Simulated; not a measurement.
# Hf7CO16: results and run times by method

The system is a supercell of composition Hf7CO16. A run at the HSE06 level (24 atoms, 1×1×1 shifted k mesh) finished in 14 s, on one NVIDIA H100 GPU and 2 threads of an AMD EPYC 7R13 (Zen 3), building on an earlier run. Every run below took under a minute.

Cell: 24 atoms, edges of 7.192, 7.352 and 7.330 Å, angles of 58.7°, 60.8° and 60.5°, 11.41 Å³ per atom. Single points with forces, run with an electronic-structure code. Settings: a 1×1×1 shifted k mesh; no spin polarisation. Hardware for each run: one NVIDIA H100 GPU and 2 threads of an AMD EPYC 7R13 (Zen 3).
- PBE (plane waves to 550 eV with PAW (an earlier set)): 3.5 s; gap 4.12 eV, largest force 0.024 eV/Å
- r²SCAN (plane waves to 500 eV with PAW (an earlier set)): 3.0 s; gap 4.61 eV, largest force 0.445 eV/Å
- HSE06 (plane waves to 420 eV with PAW (an earlier set); started from an earlier run; also populations and analysis of states): 14 s; gap 5.80 eV, largest force 0.951 eV/Å

No ratio to PBE is drawn for r²SCAN or HSE06, since the runs differ in settings.

Times are wall-clock times, each measured once on a host shared with other jobs, which makes it rough. Other jobs may have used the GPU too. The program was a development build of December 2026, and later builds may differ in speed. Gaps lie between the cell's highest filled and lowest empty level on the k mesh. The 1×1×1 mesh is coarse, and a denser one would cost more. Results belong to these settings; their convergence is not shown here.
